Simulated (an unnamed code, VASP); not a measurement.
# Timings for BN: PBE, HSE06 and more

The system is a crystal of composition BN. A run at the HSE06 level (2 atoms, 6×6×6 k mesh) took 72 s in VASP, with 1 MPI rank on an Intel Xeon 6975P-C (Granite Rapids).

Cell: 2 atoms, space group Pm-3m, edges of 2.315 Å, angles of 90°, 6.20 Å³ per atom. Single points, run with VASP 6.6.1. Settings: no spin polarisation.
- PBE (plane waves to 600 eV with PAW (B, N); 6×6×6 mesh): 3.0 s with 1 MPI rank on an AMD EPYC 7R43 (Zen 3); no gap, pressure 0.0 GPa
- r²SCAN (plane waves to 520 eV with PAW (B, N); 8×8×8 mesh): 7.5 s with 1 MPI rank on an Intel Xeon 6975P-C (Granite Rapids); no gap, pressure −0.8 GPa
- HSE06 (plane waves to 520 eV with PAW (B, N); 6×6×6 mesh): 72 s with 1 MPI rank on an Intel Xeon 6975P-C (Granite Rapids); no gap, pressure −7.1 GPa

No ratio to PBE is drawn for r²SCAN or HSE06, since the runs differ in hardware and settings. The times of r²SCAN and HSE06 include a first step with PBE, which took 1.8 s and 1.7 s.

Starting cell: 2 atoms, space group Pm-3m, edges of 2.301 Å, angles of 90°, 6.09 Å³ per atom. Relaxation of cell and atoms, run with the unnamed code. Settings: plane waves to 500 eV with PAW; a 10×10×10 k mesh; no spin polarisation. r²SCAN+rVV10 result: relaxed volume 6.18 Å³/atom, no gap.

Each step of the HSE06 run was launched with `mpirun -np 1 vasp_std > vasp.out`.

Each time is the wall time of a single run on a host shared with other jobs, which makes it rough. The 6×6×6 mesh is coarse, and a denser one would cost more. Results belong to these settings; their convergence is not shown here.
